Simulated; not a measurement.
# Timings for C2H6MgSn: HF and r²SCAN

C2H6MgSn (SMILES [CH3][Sn+]1[CH2][MgH-]1) has 10 atoms, and is taken here as neutral and with spin multiplicity 1. A run at the r²SCAN-D4/def2-SVP level (102 basis functions) needed 1.9 s, on 2 threads of an Intel Xeon at 2.7 GHz. Every run below took under ten seconds.

Neighbour distances include: Mg–Sn 2.83 Å, Sn–C 2.10 to 2.27 Å, Mg–C 2.22 Å, Mg–H 1.61 Å. Single points, run with an electronic-structure code. Each run used 2 threads of an Intel Xeon at 2.7 GHz.
- r²SCAN-D4 (def2-SVP, 102 functions; no search from other starts; core potential): 1.9 s; energy −494.00878 hartree
- HF (STO-3G, 52 functions): 0.65 s; energy −6238.63240 hartree

No ratio is drawn from the two times, since the runs differ in settings.

The r²SCAN-D4/def2-SVP run was launched with `dft run input.yaml --threads 2 --pin off --max-ram 4350MiB --events-out events.jsonl --progress --plain --runs-dir runs`.

Each time is the wall time of a single run on a shared host, where other jobs can slow it. The times of the program are those of a development build of December 2026. Unless noted, its times include a search for a lower state from other starts. The results hold for the settings shown, and need not be converged.
